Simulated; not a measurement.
# Timings for C2H3FS: HF and r²SCAN

C2H3FS (SMILES C=C=S.F) has 7 atoms, and is taken here as neutral and with spin multiplicity 1. A run at the r²SCAN-D4/def2-SVP level (75 basis functions) needed 0.85 s, on 1 thread of an Intel Xeon 6975P-C (Granite Rapids).

Neighbour distances: C–S 1.56 Å, C–C 1.29 Å, F–H 0.95 Å, C–H 1.08 Å. No bond of normal length joins C2H2S and HF, which come within 2.15 Å. Single points, computed with an electronic-structure code. Hardware for each run: 1 thread of an Intel Xeon 6975P-C (Granite Rapids).
- r²SCAN-D4 (def2-SVP, 75 functions; no search from other starts): 0.85 s; energy −575.61421 hartree
- HF (STO-3G, 27 functions): 0.10 s; energy −567.62207 hartree

No cost ratio is given, since the runs differ in settings.

The r²SCAN-D4/def2-SVP run was launched with `dft run input.yaml --threads 1 --pin off --max-ram 2610MiB --events-out events.jsonl --progress --plain --runs-dir runs`.

Times are wall-clock times, each measured once on a host shared with other jobs, which makes it rough. The times of the program are those of a development build of December 2026. Unless noted, its times include a search for a lower state from other starts. Results belong to these settings; their convergence is not shown here.
